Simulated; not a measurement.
# How long does CCSD(T) take for PbF2?

PbF2 has 3 atoms, and is taken here with a charge of −1 and with spin multiplicity 2. A run at the CCSD(T)/def2-TZVPPD level (136 basis functions) needed 34 s, on 4 threads of an Intel Xeon Platinum 8488C (Sapphire Rapids), building on an earlier run. Every run below took under a minute.

Neighbour distances: Pb–F 2.17 Å. Single points, run with an electronic-structure code. Settings: unrestricted; core potential. Each one ran with 4 threads of an Intel Xeon Platinum 8488C (Sapphire Rapids).

| Method | Basis | Energy (hartree) | Correlation energy (hartree) | Wall time | Notes |
| --- | --- | --- | --- | --- | --- |
| BLYP-D4 | def2-TZVPD (136 functions) | −392.75543 | – | 2.0 s | no search from other starts; started from an earlier run |
| PBE-D4 | def2-TZVPD (136 functions) | −392.62744 | – | 1.7 s | no search from other starts; started from an earlier run; also forces |
| r²SCAN-D4 | def2-TZVPD (136 functions) | −392.78640 | – | 2.7 s | no search from other starts; started from an earlier run |
| HSE06-D4 | def2-TZVPD (136 functions) | −392.57263 | – | 2.9 s | no search from other starts; started from an earlier run |
| PBE0-D4 | def2-TZVPD (136 functions) | −392.58186 | – | 2.9 s | no search from other starts; started from an earlier run |
| r²SCANh-D4 | def2-TZVPD (136 functions) | −392.74818 | – | 3.5 s | no search from other starts; started from an earlier run |
| B2PLYP | def2-SVPD (78 functions) | −392.08279 | – | 2.1 s | 6 frozen orbitals |
| MP2 | def2-TZVPD (136 functions) | −391.81759 | −0.91955 | 2.4 s | 6 frozen orbitals; no search from other starts; started from an earlier run |
| RPA@PBE | def2-TZVPD (136 functions) | −392.11795 | −1.27734 | 3.5 s | 6 frozen orbitals; no search from other starts; started from an earlier run |
| CCSD(T) | def2-TZVPPD (136 functions) | −391.81140 | −0.91336 | 34 s | 6 frozen orbitals; no search from other starts; started from an earlier run |

No ratio to PBE-D4/def2-TZVPD is drawn for the higher levels, since the runs differ in settings. The highest filled level lies above zero in at least one run, where the extra charge is then held only by the finite basis.

The CCSD(T)/def2-TZVPPD run was launched with `dft run in.yaml --threads 4 --pin off --events-out ev --progress --plain --max-ram 3916MiB`.

Each time is the wall time of a single run on a host shared with other jobs, which makes it rough. The program was a development build of December 2026, and later builds may differ in speed. Unless noted, its times include a search for a lower state from other starts. Results belong to these settings; their convergence is not shown here.
